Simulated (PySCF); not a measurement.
# How long does B3LYP take for YbN2H4?

YbN2H4 has 7 atoms, and is taken here as neutral and with spin multiplicity 1. A run at the B3LYP level (79 basis functions) needed 3.2 s in PySCF, on 2 threads of an Arm Neoverse V1, building on an earlier run. Every run below took under ten seconds.

Neighbour distances: Yb–N 2.25 Å, N–H 1.02 Å. Single points with forces, run with PySCF 2.14.0. Settings: Yb lcecp-0-SVP with ECP60, N def2-SVP, H def2-SVP (79 functions); density fitting; 14 f electrons in the core, outside the multiplicity; started from an earlier run. Hardware for each run: 2 threads of an Arm Neoverse V1.

| Method | Energy (hartree) | HOMO–LUMO gap (eV) | Dipole (D) | Wall time |
| --- | --- | --- | --- | --- |
| PBE | −144.69388 | 1.70 | 4.36 | 3.5 s |
| B3LYP | −144.84195 | 3.06 | 4.63 | 3.2 s |

No cost ratio is given, because of a start from an earlier run.

The B3LYP run was launched with `OMP_NUM_THREADS=2 python run.py`.

Times are wall-clock times, each measured once on a shared host, where other jobs can slow it. Results belong to these settings; their convergence is not shown here.
